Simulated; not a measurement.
# How long does RPA@PBE take for C12H5F17?

C12H5F17 (SMILES C#CCCC(F)(F)C(F)(F)C(F)(F)C(F)(F)C(F)(F)C(F)(F)C(F)(F)C(F)(F)F) has 34 atoms, and is taken here as neutral and with spin multiplicity 1. A run at the RPA@PBE/def2-SVP level (431 basis functions) took 6.5 s, on one NVIDIA H100 GPU and 2 threads of an AMD EPYC 7R13 (Zen 3), building on an earlier run. Every run below took under ten seconds.

Neighbour distances: C–F 1.34 to 1.37 Å, C–C 1.22 to 1.58 Å, C–H 1.08 to 1.11 Å. Single points, run with an electronic-structure code. Settings: no search from other starts. Hardware for each run: one NVIDIA H100 GPU and 2 threads of an AMD EPYC 7R13 (Zen 3).

| Method | Basis | Energy (hartree) | Correlation energy (hartree) | HOMO–LUMO gap (eV) | Dipole (D) | Wall time | Notes |
| --- | --- | --- | --- | --- | --- | --- | --- |
| PBE-D4 | def2-TZVP (929 functions) | −2156.34793 | – | 5.49 | 1.69 | 7.5 s | density fitting; started from an earlier run; also forces |
| revPBE-D4 | def2-TZVP (929 functions) | −2157.84457 | – | 5.60 | – | 4.7 s | density fitting; started from an earlier run |
| r²SCAN-D4 | def2-TZVP (929 functions) | −2157.54589 | – | 5.98 | – | 6.0 s | density fitting; started from an earlier run |
| HF | pcseg-2 (940 functions) | −2148.46987 | – | – | 2.35 | 7.0 s | unrestricted; density fitting; also forces |
| PBE0-D4 | def2-TZVP (929 functions) | −2156.34575 | – | 7.85 | – | 4.6 s | density fitting; started from an earlier run |
| r²SCAN0-D4 | def2-TZVP (929 functions) | −2157.24785 | – | 8.14 | – | 6.0 s | density fitting; started from an earlier run |
| MP2 | def2-SVP (431 functions) | −2150.64692 | −4.68508 | – | – | 4.2 s | 29 frozen orbitals; started from an earlier run |
| RPA@PBE | def2-SVP (431 functions) | −2152.58527 | −6.90658 | – | – | 6.5 s | 29 frozen orbitals; started from an earlier run |

No ratio to PBE-D4/def2-TZVP is drawn for the higher levels, since the runs differ in settings.

The RPA@PBE/def2-SVP run was launched with `dft run in.yaml --threads 2 --pin off --events-out ev --progress --plain --max-ram 31744MiB --backend cuda --devices 0, --max-vram 18GiB`.

Each time is the wall time of a single run on a shared host, where other jobs can slow it. Other jobs may have used the GPU too. The times of the program are those of a development build of December 2026. Results belong to these settings; their convergence is not shown here.
